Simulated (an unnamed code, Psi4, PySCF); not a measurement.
How long does CCSD(T) take for PH3O?

PH3O has 5 atoms, and is taken here with a charge of +1 and with spin multiplicity 2.

Neighbour distances: P–O 1.45 Å, P–H 1.39 Å. Single points, run with the unnamed code. Settings: STO-3G (17 functions); unrestricted. Each run used 1 thread of an Arm Neoverse V1.

Method    Energy (hartree)  Correlation energy (hartree)  Wall time  Notes
PBE       −412.82055        –                             19 s
revPBE    −412.99370        –                             19 s
r²SCAN    −413.03640        –                             71 s
HF        −412.18064        –                             0.24 s
B3LYP     −413.07606        –                             7.8 s
HSE06     −412.87610        –                             11 s
PBE0      −412.88580        –                             6.9 s
B2PLYP    −412.83112        –                             13 s       6 frozen orbitals
MP2       −412.23899        −0.05835                      0.36 s     6 frozen orbitals
RPA@PBE   −412.32239        −0.16999                      29 s       6 frozen orbitals
CCSD(T)   −412.26592        −0.08528                      0.48 s     6 frozen orbitals
CCSDT     −412.26641        −0.08577                      0.99 s     6 frozen orbitals
CCSDT(Q)  −412.26644        −0.08580                      1.4 s      6 frozen orbitals
CCSDTQ    −412.26644        −0.08580                      33 s       6 frozen orbitals
full CI   −412.26643        –                             2.1 s      6 frozen orbitals

No ratio to PBE is drawn for the higher levels, because of different settings or searches for a lower state. CCSDTQ lies 0.52 millihartree below CCSD(T).

The geometry is the same as above. Single points, computed with PySCF 2.14.0. Settings: STO-3G (17 functions); unrestricted. Hardware for each run: 1 thread of an Arm Neoverse V2.

Method   Energy (hartree)  Correlation energy (hartree)  Notes
PBE      −412.82051        –
r²SCAN   −413.03640        –
B3LYP    −413.07606        –
B2PLYP   −412.83112        –                             6 frozen orbitals
MP2      −412.23899        −0.05835                      6 frozen orbitals
CISD     −412.26152        −0.08088                      6 frozen orbitals
CCSD(T)  −412.26592        −0.08528                      6 frozen orbitals
CCSDT    −412.26641        −0.08577                      6 frozen orbitals

CCSDT lies 0.49 millihartree below CCSD(T).

The geometry is the same as above. Single points, computed with Psi4 1.11. Settings: unrestricted.

Method      Basis                             Energy (hartree)  Correlation energy (hartree)  Hardware                                       Notes
HF          def2-TZVPP (115 functions)        −417.04938        –                             1 thread, Intel Xeon 6975P-C (Granite Rapids)  also forces
DSD-PBEP86  def2-TZVPP (115 functions)        −417.60910        –                             1 thread, Intel Xeon 6975P-C (Granite Rapids)  6 frozen orbitals; density fitting for correlation
MP2         def2-TZVPP (115 functions)        −417.37881        −0.32943                      1 thread, Intel Xeon 6975P-C (Granite Rapids)  6 frozen orbitals
MP3         def2-TZVPP (115 functions)        −417.40770        −0.35832                      1 thread, Intel Xeon 6975P-C (Granite Rapids)  6 frozen orbitals
CCSD(T)     heavy-aug-cc-pVDZ (65 functions)  −417.30184        −0.31234                      1 thread, Intel Xeon at 2.6 GHz (Ice Lake)     6 frozen orbitals; density fitting

No ratio to HF/def2-TZVPP is drawn for the higher levels, since the runs differ in hardware or settings.

The CCSD(T)/heavy-aug-cc-pVDZ run was launched with:
    psi4 input.in input.out -n 1

Times are wall-clock times, each measured once on a host shared with other jobs, which makes it rough. The times of the unnamed code are those of a development build of December 2026. Unless noted, its times include a search for a lower state from other starts. Results belong to these settings; their convergence is not shown here.
